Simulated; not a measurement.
# What PBE and CCSD(T) cost for MgGeH3

MgGeH3 has 5 atoms, and is taken here as neutral and with spin multiplicity 2. A run at the CCSD(T)/def2-TZVPP level (122 basis functions) needed 60 s, on 2 threads of an Arm Neoverse V1. Every run below took under five minutes.

Neighbour distances: Mg–Ge 2.53 Å, Ge–H 1.55 Å, Mg–H 1.70 Å. Single points, computed with an electronic-structure code. Settings: def2-TZVPP (122 functions); unrestricted. Each run used 2 threads of an Arm Neoverse V1.

| Method | Energy (hartree) | Correlation energy (hartree) | Wall time | Notes |
| --- | --- | --- | --- | --- |
| PBE-D4 | −2278.38879 | – | 2.2 s |  |
| r²SCAN-D4 | −2278.79819 | – | 6.0 s |  |
| B3LYP-D4 | −2278.91271 | – | 3.1 s |  |
| PBE0-D4 | −2278.46515 | – | 2.8 s |  |
| ωB97M-V | −2278.69223 | – | 13 s |  |
| CCSD(T) | −2277.17017 | −0.48426 | 60 s | 10 frozen orbitals |

No ratio to PBE-D4 is drawn for the higher levels, because of different settings or searches for a lower state.

The CCSD(T) run was launched with `dft run in.yaml --threads 2 --pin off --events-out ev --progress --plain --max-ram 4352MiB`.

Times are wall-clock times, each measured once on a shared host, where other jobs can slow it. The program was a development build of December 2026, and later builds may differ in speed. Unless noted, its times include a search for a lower state from other starts. Results belong to these settings; their convergence is not shown here.
